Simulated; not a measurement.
# How long does r²SCAN take for CLiOSe?

CLiOSe has 4 atoms, and is taken here with a charge of −1 and with spin multiplicity 1. A run at the r²SCAN-D4/def2-SVPD level (96 basis functions) needed 2.0 s, on 2 threads of an Arm Neoverse V2. Every run below took under ten seconds.

Neighbour distances: C–O 1.17 Å, Li–O 1.78 Å, Li–C 1.97 Å. No bond of normal length joins CLiO and Se, which come within 2.42 Å. Single points, computed with an electronic-structure code. Each run used 2 threads of an Arm Neoverse V2.

| Method | Basis | Energy (hartree) | Wall time | Notes |
| --- | --- | --- | --- | --- |
| r²SCAN-D4 | def2-SVPD (96 functions) | −2521.89264 | 2.0 s | no search from other starts |
| HF | STO-3G (33 functions) | −2491.88303 | 0.24 s |  |

No ratio is drawn from the two times, since the runs differ in settings.

The r²SCAN-D4/def2-SVPD run was launched with `dft run input.yaml --threads 2 --pin off --max-ram 4350MiB --events-out events.jsonl --progress --plain --runs-dir runs`.

Times are wall-clock times, each measured once on a shared host, where other jobs can slow it. The times of the program are those of a development build of December 2026. Unless noted, its times include a search for a lower state from other starts. The results hold for the settings shown, and need not be converged.
